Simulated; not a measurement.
# The cost of calculations on CH11PSSi3

CH11PSSi3 (SMILES [SiH3]C[SiH](P)S[SiH3]) has 17 atoms, and is taken here as neutral and with spin multiplicity 1. A run at the CCSD(T)/def2-SVP level (159 basis functions) needed 30 s, on 4 threads of an Arm Neoverse V1. Every run below took under a minute.

Neighbour distances include: Si–S 2.16 to 2.18 Å, Si–P 2.27 Å, Si–C 1.89 to 1.90 Å, P–H 1.44 Å. Single points, run with an electronic-structure code. Each one ran with 4 threads of an Arm Neoverse V1.

| Method | Basis | Energy (hartree) | Correlation energy (hartree) | Wall time | Notes |
| --- | --- | --- | --- | --- | --- |
| MP2 | def2-TZVPP (395 functions) | −1650.36970 | −0.89357 | 16 s | 26 frozen orbitals |
| CCSD(T) | def2-SVP (159 functions) | −1649.69367 | −0.82733 | 30 s | 26 frozen orbitals |

No ratio is drawn from the two times, since the runs differ in settings.

Another geometry was used too. Neighbour distances include: Si–S 2.14 to 2.17 Å, Si–P 2.24 Å, Si–C 1.90 to 1.91 Å, P–H 1.38 Å. Single point, run with an electronic-structure code. Settings: def2-SVP (159 functions); no search from other starts. r²SCAN-D4 took 3.3 s on 4 threads of an Arm Neoverse V1. Result: energy −1652.11209 hartree.

The CCSD(T)/def2-SVP run was launched with `dft run input.yaml --threads 4 --pin off --max-ram 7830MiB --events-out events.jsonl --progress --plain --runs-dir runs`.

Times are wall-clock times, each measured once on a shared host, where other jobs can slow it. The program was a development build of December 2026, and later builds may differ in speed. Unless noted, its times include a search for a lower state from other starts. Results belong to these settings; their convergence is not shown here.
